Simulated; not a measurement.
The cost of calculations on Cd17Te15

The system is a supercell of composition Cd17Te15. A run at the HSE06 level (32 atoms, 1×1×1 shifted k mesh) finished in 70 s, on one NVIDIA H100 GPU and 2 threads of an AMD EPYC 7R13 (Zen 3), building on an earlier run. Every run below took under five minutes.

Cell: 32 atoms, edges of 11.356 Å, angles of 109.5°, 35.23 Å³ per atom. Single points with forces, computed with an electronic-structure code. Settings: a 1×1×1 shifted k mesh; spin-polarised; total moment held. Each run used one NVIDIA H100 GPU and 2 threads of an AMD EPYC 7R13 (Zen 3).

Method  Basis                         Gap (eV)  Largest force (eV/Å)  Net moment (μB)  Wall time  Notes
LDA     PAW (an earlier set), 420 eV  0.20      0.067                 2.00             12 s
PBE     PAW (an earlier set), 550 eV  0.32      0.015                 2.00             13 s
r²SCAN  PAW (an earlier set), 500 eV  0.53      0.053                 2.00             7.8 s
HSE06   PAW (an earlier set), 420 eV  –         0.111                 –                70 s       started from an earlier run; also populations, field gradients and analysis of states

No ratio to PBE is drawn for r²SCAN or HSE06, since the runs differ in settings. At one k point in this cell, the results of HSE06 may be off.

Times are wall-clock times, each measured once on a shared host, where other jobs can slow it. Other jobs may have used the GPU too. The times of the program are those of a development build of December 2026. With spin, its times can include a search for a lower state. Gaps lie between the cell's highest filled and lowest empty level on the k mesh. Results belong to these settings; their convergence is not shown here.
